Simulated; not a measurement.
# Ta3O5 at 7 levels of theory: results, times and hardware

Ta3O5 has 8 atoms, and is taken here as neutral and with spin multiplicity 2. A run at the RPA@PBE/def2-TZVP level (275 basis functions) needed 25 s, on 4 threads of an Arm Neoverse V2, building on an earlier run. Every run below took under a minute.

Neighbour distances: Ta–Ta 2.48 to 2.56 Å, Ta–O 1.85 to 2.19 Å. Single points, computed with an electronic-structure code. Settings: def2-TZVP (275 functions); unrestricted; no search from other starts; core potential; started from an earlier run. Each one ran with 4 threads of an Arm Neoverse V2.

| Method | Energy (hartree) | Correlation energy (hartree) | Dipole (D) | Wall time | Notes |
| --- | --- | --- | --- | --- | --- |
| PBE-D4 | −547.38408 | – | 1.94 | 10 s | also forces |
| B97M-V | −547.51116 | – | – | 34 s |  |
| r²SCAN-D4 | −547.55170 | – | – | 52 s |  |
| PBE0-D4 | −547.18004 | – | – | 22 s |  |
| B2PLYP | −547.01767 | – | – | 29 s | 5 frozen orbitals |
| MP2 | −546.07349 | −2.21847 | – | 18 s | 5 frozen orbitals |
| RPA@PBE | −546.86254 | −3.23943 | – | 25 s | 5 frozen orbitals |

No ratio to PBE-D4 is drawn for the higher levels, since the runs differ in settings. ⟨S²⟩ of the unrestricted determinant reaches 2.15, against 0.75 for a pure spin state.

The RPA@PBE run was launched with `dft run in.yaml --threads 4 --pin off --events-out ev --progress --plain --max-ram 4787MiB`.

Times are wall-clock times, each measured once on a host shared with other jobs, which makes it rough. The times of the program are those of a development build of December 2026. The results hold for the settings shown, and need not be converged.
